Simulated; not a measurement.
# Timings for Si8NH16: PBE, CCSD(T) and more

Si8NH16 has 25 atoms, and is taken here as neutral and with spin multiplicity 2. A run at the CCSD(T)/def2-SVP level (238 basis functions) needed 8.0 s, on one NVIDIA H100 GPU and 2 threads of an AMD EPYC 7R13 (Zen 3), building on an earlier run. Every run below took under ten seconds.

Neighbour distances: Si–Si 2.34 to 2.36 Å, Si–N 1.77 Å, Si–H 1.50 to 1.51 Å, N–H 1.03 Å. Single points, computed with an electronic-structure code. Settings: unrestricted; no search from other starts. Each run used one NVIDIA H100 GPU and 2 threads of an AMD EPYC 7R13 (Zen 3).

| Method | Basis | Energy (hartree) | Correlation energy (hartree) | Dipole (D) | Wall time | Notes |
| --- | --- | --- | --- | --- | --- | --- |
| PBE-D4 | def2-TZVP (423 functions) | −2379.17998 | – | – | 5.5 s | density fitting; started from an earlier run |
| r²SCAN-D4 | def2-TZVP (423 functions) | −2380.19559 | – | 0.58 | 6.0 s | density fitting; started from an earlier run; also forces |
| HF | 6-31G (145 functions) | −2374.76290 | – | – | 1.3 s |  |
| B3LYP-D4 | 6-31G (145 functions) | −2380.17523 | – | – | 2.1 s |  |
| PBE0-D4 | def2-TZVP (423 functions) | −2379.41967 | – | – | 4.3 s | density fitting; started from an earlier run |
| ωB97M-V | def2-TZVP (423 functions) | −2380.18937 | – | – | 6.5 s | density fitting; started from an earlier run |
| PBE-QIDH | def2-SVPD (340 functions) | −2377.77618 | – | – | 9.5 s | 41 frozen orbitals; also forces |
| MP2 | def2-TZVP (423 functions) | −2376.46648 | −1.12832 | – | 3.3 s | 41 frozen orbitals; started from an earlier run |
| RPA@PBE | def2-TZVP (423 functions) | −2377.34253 | −2.15512 | – | 6.5 s | 41 frozen orbitals; started from an earlier run |
| CCSD(T) | def2-SVP (238 functions) | −2375.59897 | −1.13714 | – | 8.0 s | 41 frozen orbitals; started from an earlier run |

No ratio to PBE-D4/def2-TZVP is drawn for the higher levels, because of different settings or a start from an earlier run.

The CCSD(T)/def2-SVP run was launched with `dft run in.yaml --threads 2 --pin off --events-out ev --progress --plain --max-ram 22528MiB --backend cuda --devices 0, --max-vram 18GiB`.

Times are wall-clock times, each measured once on a shared host, where other jobs can slow it. Other jobs may have used the GPU too. The times of the program are those of a development build of December 2026. The results hold for the settings shown, and need not be converged.
